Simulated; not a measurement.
Timings for RuCu4: PBE and r²SCAN

The system is a crystal of composition RuCu4. A run at the r²SCAN level (5 atoms, 12×12×12 k mesh) needed 73 s, on 1 thread of an Arm Neoverse V2. Every run below took under five minutes.

Starting cell: 5 atoms, space group R-3m, edges of 10.682 Å, angles of 13.9°, 12.30 Å³ per atom. Relaxation of cell and atoms, run with an electronic-structure code. Settings: plane waves to 420 eV with PAW; a 7×7×7 k mesh; no spin polarisation. PBE took 33 s on 1 thread of an Arm Neoverse V2. Result: relaxed volume 12.52 Å³/atom, no gap.

Another cell: 5 atoms, space group R-3m, edges of 10.668 Å, angles of 14.1°, 12.49 Å³ per atom. Single point with forces and stress, computed with an electronic-structure code. Settings: plane waves to 500 eV with PAW; a 12×12×12 k mesh; no spin polarisation. r²SCAN took 73 s on 1 thread of an Arm Neoverse V2. Result: no gap, pressure −6.2 GPa, largest force 0.022 eV/Å.

The r²SCAN run was launched with:
    dft run input.yaml --threads 1 --pin off --max-ram 2560MiB --backend cpu --events-out ev --progress --plain --runs-dir out

Each time is the wall time of a single run on a host shared with other jobs, which makes it rough. The program was a development build of December 2026, and later builds may differ in speed. The results hold for the settings shown, and need not be converged.
